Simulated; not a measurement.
The cost of calculations on CH9NSi

CH9NSi has 12 atoms, and is taken here as neutral and with spin multiplicity 1. A run at the CCSD(T)/def2-TZVPP level (230 basis functions) finished in 58 s, on 4 threads of an Arm Neoverse V1.

Neighbour distances: C–N 1.45 Å, Si–H 1.48 to 1.50 Å, N–H 1.01 Å, C–H 1.09 to 1.10 Å. No bond of normal length joins SiH4 and CH5N, which come within 2.76 Å. The geometry need not be a minimum. Single points, run with an electronic-structure code. Hardware for each run: 4 threads of an Arm Neoverse V1.

Method     Basis                       Energy (hartree)  Correlation energy (hartree)  HOMO–LUMO gap (eV)  Wall time  Notes
BLYP-D4    def2-TZVPP (230 functions)  −387.73963        –                             –                   1.4 s
PBE-D4     def2-TZVPP (230 functions)  −387.49922        –                             –                   1.2 s
B97M-V     def2-TZVPP (230 functions)  −387.70158        –                             –                   6.5 s
r²SCAN-D4  def2-TZVPP (230 functions)  −387.69632        –                             –                   2.5 s
HF         STO-3G (28 functions)       −381.93835        –                             –                   0.10 s
B3LYP-D4   def2-TZVPP (230 functions)  −387.83293        –                             –                   1.6 s
PBE0-D4    def2-TZVPP (230 functions)  −387.54589        –                             7.96                1.6 s
ωB97M-V    def2-TZVPP (230 functions)  −387.69335        –                             –                   5.5 s
B2PLYP     def2-TZVPP (230 functions)  −387.57343        –                             –                   3.1 s      7 frozen orbitals
MP2        def2-QZVPP (454 functions)  −387.11895        −0.59035                      –                   21 s       7 frozen orbitals
RPA@PBE    def2-TZVPP (230 functions)  −387.47130        −0.99558                      –                   3.2 s      7 frozen orbitals
CCSD(T)    def2-TZVPP (230 functions)  −387.14040        −0.62588                      –                   58 s       7 frozen orbitals

At the same numerical settings on the same kind of machine, B2PLYP/def2-TZVPP took about 2.5 times as long as PBE-D4/def2-TZVPP, RPA@PBE/def2-TZVPP about 2.5 times and CCSD(T)/def2-TZVPP about 46 times. No ratio to PBE-D4/def2-TZVPP is drawn for MP2/def2-QZVPP, since the runs differ in settings.

The CCSD(T)/def2-TZVPP run was launched with:
    dft run in.yaml --threads 4 --pin off --events-out ev --progress --plain --max-ram 9574MiB

Times are wall-clock times, each measured once on a host shared with other jobs, which makes it rough. The program was a development build of December 2026, and later builds may differ in speed. Unless noted, its times include a search for a lower state from other starts. Results belong to these settings; their convergence is not shown here.
